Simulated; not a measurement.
# How long does CCSD(T) take for C4H12MgN2?

C4H12MgN2 (SMILES C[N](C)[Mg][N](C)C) has 19 atoms, and is taken here as neutral and with spin multiplicity 1. A run at the CCSD(T)/def2-TZVPP level (386 basis functions) finished in 25 s, on one NVIDIA H100 GPU and 2 threads of an AMD EPYC 7R13 (Zen 3). Every run below took under a minute.

Neighbour distances: Mg–N 1.90 Å, C–N 1.44 Å, C–H 1.10 Å. Single points, run with an electronic-structure code. Hardware for each run: one NVIDIA H100 GPU and 2 threads of an AMD EPYC 7R13 (Zen 3).

| Method | Basis | Energy (hartree) | Correlation energy (hartree) | HOMO–LUMO gap (eV) | Wall time | Notes |
| --- | --- | --- | --- | --- | --- | --- |
| LDA | def2-TZVPP (386 functions) | −465.96774 | – | 2.50 | 2.7 s |  |
| revPBE-D4 | def2-TZVPP (386 functions) | −469.24044 | – | 2.67 | 3.1 s |  |
| B97M-V | def2-TZVPP (386 functions) | −469.26719 | – | 2.85 | 4.5 s |  |
| r²SCAN-D4 | def2-TZVPP (386 functions) | −469.14083 | – | 3.16 | 5.5 s | also forces |
| HSE06-D4 | def2-TZVPP (386 functions) | −468.88406 | – | 3.78 | 3.4 s |  |
| PBE0-D4 | def2-TZVPP (386 functions) | −468.90623 | – | 4.54 | 2.9 s |  |
| ωB97X-V | def2-TZVPP (386 functions) | −469.21424 | – | 8.58 | 3.9 s |  |
| B2PLYP | def2-TZVPP (386 functions) | −469.02316 | – | – | 3.5 s | 7 frozen orbitals |
| MP2 | def2-QZVPP (765 functions) | −468.53022 | −1.45338 | – | 6.0 s | 7 frozen orbitals |
| RPA@PBE | def2-TZVPP (386 functions) | −469.17087 | −2.18521 | – | 9.5 s | 7 frozen orbitals |
| CCSD(T) | def2-TZVPP (386 functions) | −468.50628 | −1.45199 | – | 25 s | 7 frozen orbitals |

No ratio to LDA/def2-TZVPP is drawn for the higher levels, because of different settings or a GPU on a shared host.

The CCSD(T)/def2-TZVPP run was launched with `dft run in.yaml --threads 2 --pin off --events-out ev --progress --plain --max-ram 20480MiB --backend cuda --devices 0, --max-vram 18GiB`.

Each time is the wall time of a single run on a shared host, where other jobs can slow it. Other jobs may have used the GPU too. The program was a development build of December 2026, and later builds may differ in speed. Unless noted, its times include a search for a lower state from other starts. Results belong to these settings; their convergence is not shown here.
